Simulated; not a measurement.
# TaSi16N24: results and run times by method

The system is a supercell of composition TaSi16N24 with a charge of +1 per cell. A run at the HSE06 level (41 atoms, 1×1×1 shifted k mesh) took 37 s, on one NVIDIA H100 GPU and 2 threads of an AMD EPYC 7R13 (Zen 3).

Cell: 41 atoms, edges of 7.625, 7.625 and 8.731 Å, angles of 90°, 90° and 120°, 10.72 Å³ per atom. Single point with forces, populations, fields on a grid and analysis of states, computed with an electronic-structure code. Settings: plane waves to 420 eV with PAW; a 1×1×1 shifted k mesh; spin-polarised; symmetry off. HSE06 took 37 s on one NVIDIA H100 GPU and 2 threads of an AMD EPYC 7R13 (Zen 3). Result: gap 1.36 eV, largest force 1.207 eV/Å, net moment 4.00 μB.

At one k point in this cell, the results of HSE06 may be off. The forces show that the atoms are well away from equilibrium.

Starting cell: 41 atoms, edges of 7.625, 7.625 and 8.731 Å, angles of 90°, 90° and 120°, 10.72 Å³ per atom. Its atoms' positions may differ from those above. Relaxation of the atoms, run with an electronic-structure code. Further output: populations and fields on a grid. Settings: plane waves to 420 eV with PAW; a 1×1×1 shifted k mesh; no spin polarisation; symmetry off. PBEsol took 76 s on one NVIDIA H100 GPU and 2 threads of an AMD EPYC 7R13 (Zen 3). Result: gap 0.12 eV.

The HSE06 run was launched with `dft run in.yaml --threads 2 --pin off --max-ram 30400MiB --runs-dir r --events-out ev --progress --plain --backend cuda --devices 0, --max-vram 18GiB`.

Times are wall-clock times, each measured once on a shared host, where other jobs can slow it. Other jobs may have used the GPU too. The times of the program are those of a development build of December 2026. With spin, its times can include a search for a lower state. Gaps lie between the cell's highest filled and lowest empty level on the k mesh. The 1×1×1 mesh is coarse, and a denser one would cost more. Results belong to these settings; their convergence is not shown here.
